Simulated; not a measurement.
# Cs2CaCl4: results and run times by method

The system is a crystal of composition Cs2CaCl4. A relaxation of cell and atoms at the r²SCAN+rVV10 level (7 atoms, 6×6×6 k mesh) took 2.3 min, on 4 threads of an Arm Neoverse V2. Every run below took under five minutes.

Starting cell: 7 atoms, space group I-4, edges of 9.401 Å, angles of 135.8°, 135.8° and 64.4°, 56.98 Å³ per atom. Relaxation of cell and atoms, computed with an electronic-structure code. Further output: fields on a grid. Settings: plane waves to 500 eV with PAW; a 6×6×6 k mesh; no spin polarisation. r²SCAN+rVV10 took 2.3 min on 4 threads of an Arm Neoverse V2. Result: relaxed volume 57.98 Å³/atom, gap 5.32 eV.

Starting cell: 7 atoms, space group P1, edges of 9.351, 9.335 and 9.445 Å, angles of 134.7°, 135.9° and 65.3°, 57.31 Å³ per atom. Relaxation of cell and atoms, run with an electronic-structure code. Settings: plane waves to 420 eV with PAW; a 4×4×4 k mesh; no spin polarisation. PBEsol took 44 s on 4 threads of an Arm Neoverse V2. Result: relaxed volume 57.05 Å³/atom, gap 4.85 eV.

The r²SCAN+rVV10 run was launched with `dft run input.yaml --threads 4 --pin off --max-ram 4608MiB --backend cpu --events-out ev --progress --plain --runs-dir out`.

Each time is the wall time of a single run on a shared host, where other jobs can slow it. The times of the program are those of a development build of December 2026. Gaps are read on the k mesh, which can miss the band edges. The results hold for the settings shown, and need not be converged.
